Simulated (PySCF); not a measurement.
# What r²SCAN and CAM-B3LYP cost for LuP5

LuP5 has 6 atoms, and is taken here with a charge of +2 and with spin multiplicity 1. A run at the CAM-B3LYP level (123 basis functions) took 12 s in PySCF, on 2 threads of an Arm Neoverse V2, building on an earlier run. Every run below took under a minute.

Neighbour distances: Lu–P 2.84 Å, P–P 2.17 Å. Single points with forces, run with PySCF 2.14.0. Settings: Lu lcecp-1-SVP with ECP60, P def2-SVP (123 functions); density fitting; 14 f electrons in the core, outside the multiplicity; started from an earlier run. Hardware for each run: 2 threads of an Arm Neoverse V2.

| Method | Energy (hartree) | HOMO–LUMO gap (eV) | Wall time |
| --- | --- | --- | --- |
| r²SCAN | −1745.52346 | 1.44 | 12 s |
| HF | −1742.11690 | 8.09 | 5.5 s |
| CAM-B3LYP | −1745.58060 | 5.04 | 12 s |
| ωB97X | −1745.55998 | 6.91 | 13 s |

No ratio to r²SCAN is drawn for CAM-B3LYP or ωB97X, because of a start from an earlier run.

The CAM-B3LYP run was launched with `OMP_NUM_THREADS=2 python run.py`.

Times are wall-clock times, each measured once on a host shared with other jobs, which makes it rough. The results hold for the settings shown, and need not be converged.
